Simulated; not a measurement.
The cost of calculations on C4H14OSi2

C4H14OSi2 (SMILES C[SiH](C)O[SiH](C)C) has 21 atoms, and is taken here as neutral and with spin multiplicity 3, which need not be its ground state. A run at the B2GP-PLYP/cc-pVTZ level (414 basis functions) needed 37 s, on one NVIDIA H100 GPU and 2 threads of an AMD EPYC 7R13 (Zen 3). Every run below took under a minute.

Neighbour distances: Si–O 1.64 Å, Si–C 1.86 to 1.87 Å, Si–H 1.49 to 1.50 Å, C–H 1.09 Å. Single point with forces, run with an electronic-structure code. Settings: cc-pVTZ (414 functions); unrestricted. B2GP-PLYP (15 frozen orbitals) took 37 s on one NVIDIA H100 GPU and 2 threads of an AMD EPYC 7R13 (Zen 3). Result: energy −814.44261 hartree.

Another geometry was used too. Neighbour distances: Si–O 1.57 Å, Si–C 1.79 Å, Si–H 1.43 to 1.44 Å, C–H 1.05 Å. The geometry need not be a minimum. Single point, computed with an electronic-structure code. Settings: aug-cc-pVDZ (295 functions); unrestricted. PBEsol-D3(BJ)-ATM took 28 s on one NVIDIA H100 GPU and 2 threads of an AMD EPYC 7R13 (Zen 3). Result: energy −812.23832 hartree.

The B2GP-PLYP/cc-pVTZ run was launched with:
    dft run in.yaml --threads 2 --pin off --events-out ev --progress --plain --max-ram 32768MiB --backend cuda --devices 0, --max-vram 18GiB

Each time is the wall time of a single run on a shared host, where other jobs can slow it. Other jobs may have used the GPU too. The program was a development build of December 2026, and later builds may differ in speed. Unless noted, its times include a search for a lower state from other starts. The results hold for the settings shown, and need not be converged.
